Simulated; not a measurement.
# The cost of calculations on C4H6BNS

C4H6BNS (SMILES NC1=C(S)BC=C1) has 13 atoms, and is taken here as neutral and with spin multiplicity 1. A run at the r²SCAN-D4/def2-SVP level (132 basis functions) took 1.6 s, on 2 threads of an Intel Xeon 6975P-C (Granite Rapids). Every run below took under ten seconds.

Neighbour distances include: C–S 1.79 Å, C–N 1.35 Å, C–C 1.33 to 1.49 Å, B–C 1.52 to 1.60 Å. Single points, computed with an electronic-structure code. Hardware for each run: 2 threads of an Intel Xeon 6975P-C (Granite Rapids).

| Method | Basis | Energy (hartree) | HOMO–LUMO gap (eV) | Wall time | Notes |
| --- | --- | --- | --- | --- | --- |
| r²SCAN-D4 | def2-SVP (132 functions) | −633.31939 | 1.14 | 1.6 s | no search from other starts |
| HF | STO-3G (45 functions) | −624.32203 | – | 0.20 s |  |

No cost ratio is given, since the runs differ in settings.

The r²SCAN-D4/def2-SVP run was launched with `dft run input.yaml --threads 2 --pin off --max-ram 5220MiB --events-out events.jsonl --progress --plain --runs-dir runs`.

Each time is the wall time of a single run on a host shared with other jobs, which makes it rough. The times of the program are those of a development build of December 2026. Unless noted, its times include a search for a lower state from other starts. The results hold for the settings shown, and need not be converged.
